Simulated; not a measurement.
# How long does CCSD(T) take for C4H11FSi2?

C4H11FSi2 (SMILES C[SiH](F)[SiH2]C1CC1) has 18 atoms, and is taken here as neutral and with spin multiplicity 1. A run at the CCSD(T)/def2-SVP level (161 basis functions) needed 51 s, on 4 threads of an Arm Neoverse V1. Every run below took under a minute.

Neighbour distances include: Si–Si 2.35 Å, Si–F 1.64 Å, Si–C 1.87 to 1.88 Å, C–C 1.50 to 1.52 Å. Single points, run with an electronic-structure code. Hardware for each run: 4 threads of an Arm Neoverse V1.

| Method | Basis | Energy (hartree) | Correlation energy (hartree) | Wall time | Notes |
| --- | --- | --- | --- | --- | --- |
| MP2 | def2-TZVPP (393 functions) | −836.53029 | −1.18025 | 14 s | 15 frozen orbitals |
| CCSD(T) | def2-SVP (161 functions) | −835.89478 | −1.05248 | 51 s | 15 frozen orbitals |

No cost ratio is given, since the runs differ in settings.

Another geometry was used too. Neighbour distances include: Si–Si 2.31 Å, Si–F 1.62 Å, Si–C 1.89 to 1.90 Å, C–C 1.49 to 1.50 Å. Single point, run with an electronic-structure code. Settings: def2-SVP (161 functions); no search from other starts. r²SCAN-D4 took 2.7 s on 4 threads of an Arm Neoverse V1. Result: energy −837.33783 hartree.

The CCSD(T)/def2-SVP run was launched with `dft run input.yaml --threads 4 --pin off --max-ram 7830MiB --events-out events.jsonl --progress --plain --runs-dir runs`.

Times are wall-clock times, each measured once on a shared host, where other jobs can slow it. The times of the program are those of a development build of December 2026. Unless noted, its times include a search for a lower state from other starts. Results belong to these settings; their convergence is not shown here.
